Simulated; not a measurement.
# The cost of calculations on C3H9ClInN

C3H9ClInN (SMILES CC(C)[NH][InH][Cl]) has 15 atoms, and is taken here as neutral and with spin multiplicity 1. A run at the CCSD(T)/def2-TZVPP level (342 basis functions) finished in 16 s, on one NVIDIA H100 GPU and 2 threads of an AMD EPYC 7R13 (Zen 3). Every run below took under a minute.

Neighbour distances include: In–Cl 2.35 Å, In–N 1.99 Å, C–N 1.45 Å, C–C 1.52 Å. Single points, run with an electronic-structure code. Settings: core potential. Each run used one NVIDIA H100 GPU and 2 threads of an AMD EPYC 7R13 (Zen 3).

| Method | Basis | Energy (hartree) | Correlation energy (hartree) | HOMO–LUMO gap (eV) | Dipole (D) | Wall time | Notes |
| --- | --- | --- | --- | --- | --- | --- | --- |
| PBE-D4 | def2-TZVPP (342 functions) | −824.54361 | – | 3.74 | 3.48 | 8.5 s | also forces |
| r²SCAN-D4 | def2-TZVPP (342 functions) | −824.89714 | – | 4.19 | 3.56 | 6.0 s | also forces |
| PBE0-D4 | def2-TZVPP (342 functions) | −824.60532 | – | 5.65 | – | 7.5 s |  |
| ωB97M-V | def2-TZVPP (342 functions) | −824.79054 | – | 9.38 | 3.42 | 17 s | also forces |
| ωB97X-V | def2-TZVPP (342 functions) | −824.82229 | – | 9.74 | – | 13 s |  |
| B2PLYP | def2-TZVPP (342 functions) | −824.45404 | – | – | – | 10 s | 13 frozen orbitals |
| MP2 | def2-QZVPP (650 functions) | −823.63560 | −1.47737 | – | – | 13 s | 13 frozen orbitals |
| CCSD(T) | def2-TZVPP (342 functions) | −823.45562 | −1.32007 | – | – | 16 s | 13 frozen orbitals |

No ratio to PBE-D4/def2-TZVPP is drawn for the higher levels, because of different settings or a GPU on a shared host.

The CCSD(T)/def2-TZVPP run was launched with `dft run in.yaml --threads 2 --pin off --events-out ev --progress --plain --max-ram 32768MiB --backend cuda --devices 0, --max-vram 18GiB`.

Times are wall-clock times, each measured once on a shared host, where other jobs can slow it. Other jobs may have used the GPU too. The program was a development build of December 2026, and later builds may differ in speed. Unless noted, its times include a search for a lower state from other starts. The results hold for the settings shown, and need not be converged.
